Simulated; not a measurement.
# What PBE and CCSDT(Q) cost for B2SiH

B2SiH has 4 atoms, and is taken here as neutral and with spin multiplicity 2. A run at the CCSDT(Q)/cc-pVTZ level (108 basis functions) needed 62 s, on one NVIDIA H100 GPU and 2 threads of an AMD EPYC 7R13 (Zen 3). Every run below took under five minutes.

Neighbour distances: B–Si 1.98 Å, B–B 1.56 Å, B–H 1.18 Å. Single points, run with an electronic-structure code.

| Method | Basis | Energy (hartree) | Correlation energy (hartree) | Wall time | Hardware | Notes |
| --- | --- | --- | --- | --- | --- | --- |
| LDA | cc-pVDZ (51 functions) | −337.87060 | – | 3.2 s | 1 thread, Arm Neoverse V2 | unrestricted |
| PBE | cc-pVDZ (51 functions) | −339.38068 | – | 7.5 s | 1 thread, Arm Neoverse V2 | unrestricted |
| r²SCAN | cc-pVDZ (51 functions) | −339.54493 | – | 20 s | 1 thread, Arm Neoverse V2 | unrestricted |
| HF | cc-pVDZ (51 functions) | −338.72627 | – | 2.4 s | 1 thread, Arm Neoverse V2 | unrestricted |
| B3LYP | cc-pVDZ (51 functions) | −339.63624 | – | 4.0 s | 1 thread, Arm Neoverse V2 | unrestricted |
| PBE0 | cc-pVDZ (51 functions) | −339.41101 | – | 4.8 s | 1 thread, Arm Neoverse V2 | unrestricted |
| ωB97M-V | cc-pVDZ (51 functions) | −339.55810 | – | 9.0 s | 1 thread, Arm Neoverse V2 | unrestricted |
| B2PLYP | cc-pVDZ (51 functions) | −339.41653 | – | 9.5 s | 1 thread, Arm Neoverse V2 | 7 frozen orbitals; unrestricted |
| RPA@PBE | cc-pVDZ (51 functions) | −339.10791 | −0.43184 | 9.0 s | 1 thread, Arm Neoverse V2 | 7 frozen orbitals; unrestricted |
| FIC-NEVPT4(SD)(3,6) | 6-31G (33 functions) | −338.83136 | – | 2.8 s | 1 thread, Arm Neoverse V2 | frozen core; restricted open-shell |
| CCSD(T) | cc-pVDZ (51 functions) | −338.97657 | −0.27686 | 20 s | 1 thread, Arm Neoverse V2 | 7 frozen orbitals; restricted open-shell |
| CCSDT(Q) | cc-pVDZ (51 functions) | −338.98178 | −0.28207 | 74 s | 1 thread, Arm Neoverse V2 | 7 frozen orbitals; restricted open-shell |
| CCSDT(Q) | cc-pVTZ (108 functions) | −339.04525 | −0.32755 | 62 s | 1 × NVIDIA H100 + 2 threads, AMD EPYC 7R13 (Zen 3) | 7 frozen orbitals; restricted open-shell |

No ratio to PBE/cc-pVDZ is drawn for the higher levels, because of different hardware or settings or searches for a lower state. ⟨S²⟩ of the unrestricted determinant reaches 1.61, against 0.75 for a pure spin state. CCSDT(Q)/cc-pVDZ lies 5.21 millihartree below CCSD(T)/cc-pVDZ. The T1 diagnostic reaches 0.052, so coupled cluster is less dependable here than usual.

The CCSDT(Q)/cc-pVTZ run was launched with `dft run in.yaml --threads 2 --pin off --events-out ev --progress --plain --max-ram 24576MiB --backend cuda --devices 0, --max-vram 18GiB`.

Times are wall-clock times, each measured once on a host shared with other jobs, which makes it rough. Other jobs may have used the GPU too. The program was a development build of December 2026, and later builds may differ in speed. Unless noted, its times include a search for a lower state from other starts. The results hold for the settings shown, and need not be converged.
